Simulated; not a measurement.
# What HF and r²SCAN cost for CBeO2Te

CBeO2Te (SMILES [Be]1[O][C]O[Te]1) has 5 atoms, and is taken here as neutral and with spin multiplicity 1. A run at the r²SCAN-D4/def2-SVP level (77 basis functions) took 1.5 s, on 2 threads of an Arm Neoverse V1.

Neighbour distances: Te–O 2.22 Å, Be–Te 2.20 Å, C–O 1.23 to 1.27 Å, Be–O 1.50 Å. Single points, run with an electronic-structure code. Each run used 2 threads of an Arm Neoverse V1.
- r²SCAN-D4 (def2-SVP, 77 functions; no search from other starts; core potential): 1.5 s; energy −471.14975 hartree
- HF (STO-3G, 47 functions): 0.34 s; energy −6746.66257 hartree

No cost ratio is given, since the runs differ in settings.

The r²SCAN-D4/def2-SVP run was launched with `dft run input.yaml --threads 2 --pin off --max-ram 4350MiB --events-out events.jsonl --progress --plain --runs-dir runs`.

Each time is the wall time of a single run on a host shared with other jobs, which makes it rough. The times of the program are those of a development build of December 2026. Unless noted, its times include a search for a lower state from other starts. Results belong to these settings; their convergence is not shown here.
